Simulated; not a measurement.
# Timings for C3H7GeNO2: r²SCAN, CCSD(T) and more

C3H7GeNO2 (SMILES C[N]([GeH3])C(=O)C=O) has 14 atoms, and is taken here as neutral and with spin multiplicity 1. A run at the CCSD(T)/def2-SVP level (151 basis functions) finished in 67 s, on 2 threads of an Intel Xeon at 2.7 GHz. Every run below took under five minutes.

Neighbour distances include: Ge–N 1.89 Å, C–O 1.20 to 1.22 Å, C–N 1.35 to 1.45 Å, C–C 1.52 Å. Single points, run with an electronic-structure code. Each run used 2 threads of an Intel Xeon at 2.7 GHz.
- MP2 (def2-TZVPP, 332 functions; 15 frozen orbitals): 19 s; energy −2398.75796 hartree, correlation energy −1.41162 hartree
- CCSD(T) (def2-SVP, 151 functions; 15 frozen orbitals): 67 s; energy −2397.94797 hartree, correlation energy −1.24016 hartree

No ratio is drawn from the two times, since the runs differ in settings.

Another geometry was used too. Neighbour distances include: Ge–N 1.88 Å, C–O 1.20 to 1.22 Å, C–N 1.34 to 1.45 Å, C–C 1.50 Å. Single point, computed with an electronic-structure code. Settings: def2-SVP (151 functions); no search from other starts. r²SCAN-D4 took 2.9 s on 2 threads of an Intel Xeon at 2.7 GHz. Result: energy −2400.04802 hartree.

The CCSD(T)/def2-SVP run was launched with `dft run input.yaml --threads 2 --pin off --max-ram 5220MiB --events-out events.jsonl --progress --plain --runs-dir runs`.

Each time is the wall time of a single run on a shared host, where other jobs can slow it. The program was a development build of December 2026, and later builds may differ in speed. Unless noted, its times include a search for a lower state from other starts. Results belong to these settings; their convergence is not shown here.
